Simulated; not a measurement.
# Al2HSeF at 2 levels of theory: results, times and hardware

Al2HSeF has 5 atoms, and is taken here with a charge of +1 and with spin multiplicity 2. A run at the r²SCAN50/6-31G level (64 basis functions) needed 12 s, on 2 threads of an Arm Neoverse V1. Every run below took under a minute.

Neighbour distances: Al–Se 2.34 to 2.36 Å, Al–Al 2.39 Å, Al–F 1.64 Å, Al–H 1.58 Å. Single point with forces, run with an electronic-structure code. Settings: ANO-RCC-VTZP (155 functions); unrestricted. HF took 24 s on 2 threads of an Arm Neoverse V1. Result: energy −3012.84295 hartree.

Another geometry was used too. Neighbour distances: Al–Se 2.50 to 2.57 Å, Al–Al 2.58 Å, Al–F 1.59 Å, Al–H 1.59 Å. The geometry need not be a minimum. Single point with forces, run with an electronic-structure code. Settings: 6-31G (64 functions); unrestricted. r²SCAN50 took 12 s on 2 threads of an Arm Neoverse V1. Result: energy −2986.01572 hartree.

The r²SCAN50/6-31G run was launched with `dft run in.yaml --threads 2 --pin off --events-out ev --progress --plain --max-ram 4352MiB`.

Times are wall-clock times, each measured once on a shared host, where other jobs can slow it. The times of the program are those of a development build of December 2026. Unless noted, its times include a search for a lower state from other starts. The results hold for the settings shown, and need not be converged.
